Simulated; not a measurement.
# The cost of calculations on Al14P13Cl3

Al14P13Cl3 has 30 atoms, and is taken here as neutral and with spin multiplicity 1. A run at the MP2/def2-SVP level (540 basis functions) took 9.5 s, on one NVIDIA H100 GPU and 4 threads of an AMD EPYC 7R13 (Zen 3), building on an earlier run. Every run below took under a minute.

Neighbour distances: Al–Cl 2.12 to 2.51 Å, Al–P 2.22 to 2.64 Å, Al–Al 2.57 to 3.01 Å. Single points, run with an electronic-structure code. Settings: no search from other starts. Hardware for each run: one NVIDIA H100 GPU and 4 threads of an AMD EPYC 7R13 (Zen 3).
- PBE-D4 (def2-TZVP, 1110 functions; density fitting; started from an earlier run; also forces): 13 s; energy −9209.42793 hartree, HOMO–LUMO gap 1.44 eV, dipole 6.11 D
- r²SCAN-D4 (def2-TZVP, 1110 functions; density fitting; started from an earlier run): 13 s; energy −9213.03167 hartree, HOMO–LUMO gap 1.68 eV
- HF (STO-3G, 270 functions): 3.3 s; energy −9090.79144 hartree, HOMO–LUMO gap 8.60 eV
- BHLYP-D4 (def2-TZVP, 1110 functions; density fitting; started from an earlier run): 11 s; energy −9213.80316 hartree, HOMO–LUMO gap 4.25 eV
- PBE0-D4 (def2-TZVP, 1110 functions; density fitting; started from an earlier run): 18 s; energy −9210.19662 hartree, HOMO–LUMO gap 2.77 eV
- MP2 (def2-SVP, 540 functions; 150 frozen orbitals; started from an earlier run): 9.5 s; energy −9195.86184 hartree, correlation energy −2.77993 hartree

No ratio to PBE-D4/def2-TZVP is drawn for the higher levels, since the runs differ in settings.

The MP2/def2-SVP run was launched with `dft run in.yaml --threads 4 --pin off --events-out ev --progress --plain --max-ram 66560MiB --backend cuda --devices 0, --max-vram 37GiB`.

Each time is the wall time of a single run on a shared host, where other jobs can slow it. Other jobs may have used the GPU too. The program was a development build of December 2026, and later builds may differ in speed. The results hold for the settings shown, and need not be converged.
